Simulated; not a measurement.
# Si2H4Cl4 at 12 levels of theory: results, times and hardware

Si2H4Cl4 has 10 atoms, and is taken here as neutral and with spin multiplicity 1. A run at the RPA@PBE/def2-TZVPP level (308 basis functions) took 14 s, on 2 threads of an AMD EPYC 7R13 (Zen 3). Every run below took under a minute.

Neighbour distances: Si–Cl 2.04 to 2.06 Å, Si–Si 2.33 Å, Cl–H 1.28 Å, Si–H 1.48 Å. No bond of normal length joins Si2H3Cl3 and HCl, which come within 2.48 Å. The geometry need not be a minimum. Single points, computed with an electronic-structure code.

| Method | Basis | Energy (hartree) | Correlation energy (hartree) | HOMO–LUMO gap (eV) | Wall time | Hardware | Notes |
| --- | --- | --- | --- | --- | --- | --- | --- |
| LDA | def2-TZVPP (308 functions) | −2414.13496 | – | – | 4.2 s | 2 threads, AMD EPYC 7R13 (Zen 3) |  |
| PBE-D4 | def2-TZVPP (308 functions) | −2421.38442 | – | – | 7.5 s | 2 threads, AMD EPYC 7R13 (Zen 3) |  |
| B97M-V | def2-TZVPP (308 functions) | −2421.80777 | – | – | 23 s | 2 threads, AMD EPYC 7R13 (Zen 3) |  |
| r²SCAN-D4 | def2-TZVPP (308 functions) | −2422.25935 | – | – | 14 s | 2 threads, AMD EPYC 7R13 (Zen 3) |  |
| HF | STO-3G (58 functions) | −2392.01030 | – | – | 0.70 s | 2 threads, AMD EPYC 7R13 (Zen 3) |  |
| B3LYP-D4 | def2-TZVPP (308 functions) | −2422.55002 | – | – | 12 s | 2 threads, AMD EPYC 7R13 (Zen 3) |  |
| PBE0-D4 | def2-TZVPP (308 functions) | −2421.59097 | – | 8.03 | 18 s | 2 threads, AMD EPYC 7R13 (Zen 3) |  |
| ωB97M-V | def2-TZVPP (308 functions) | −2422.29150 | – | – | 29 s | 2 threads, AMD EPYC 7R13 (Zen 3) |  |
| PBE-QIDH | def2-TZVPP (308 functions) | −2421.07891 | – | – | 19 s | 2 threads, AMD EPYC 7R13 (Zen 3) | 30 frozen orbitals |
| MP2 | def2-QZVPP (540 functions) | −2419.61286 | −1.11431 | – | 13 s | 1 × NVIDIA H100 + 2 threads, AMD EPYC 7R13 (Zen 3) | 30 frozen orbitals |
| RPA@PBE | def2-TZVPP (308 functions) | −2420.07519 | −1.72704 | – | 14 s | 2 threads, AMD EPYC 7R13 (Zen 3) | 30 frozen orbitals |
| CCSD(T) | def2-SVP (128 functions) | −2418.41790 | −0.83252 | – | 19 s | 2 threads, AMD EPYC 7R13 (Zen 3) | 30 frozen orbitals |

On like hardware and at like settings, B3LYP-D4/def2-TZVPP took about 0.52 times as long as B97M-V/def2-TZVPP, PBE-QIDH/def2-TZVPP about 0.80 times and RPA@PBE/def2-TZVPP about 0.59 times. A ratio under one can come from fewer iterations or a quieter host. No ratio to B97M-V/def2-TZVPP is drawn for the other higher levels, because of different hardware or settings or possibly different loads on the hosts. A busy host probably lengthened the run of MP2/def2-QZVPP.

Neighbour distances at the start: Si–Cl 2.03 to 2.05 Å, Si–Si 2.48 Å, Cl–H 1.34 Å, Si–H 1.47 to 1.50 Å. No bond of normal length joins Si2H3Cl3 and HCl, which come within 1.89 Å. Geometry optimisation, run with an electronic-structure code. Settings: def2-TZVP (246 functions). PBE0-D4 took 59 s on one NVIDIA H100 GPU and 2 threads of an AMD EPYC 7R13 (Zen 3). Result: energy −2421.58912 hartree, dipole 1.05 D.

A busy host probably lengthened the run of PBE0-D4.

The RPA@PBE/def2-TZVPP run was launched with `dft run in.yaml --threads 2 --pin off --events-out ev --progress --plain --max-ram 32768MiB --backend cpu`.

Each time is the wall time of a single run on a shared host, where other jobs can slow it. Other jobs may have used the GPU too. The program was a development build of December 2026, and later builds may differ in speed. Unless noted, its times include a search for a lower state from other starts. Results belong to these settings; their convergence is not shown here.
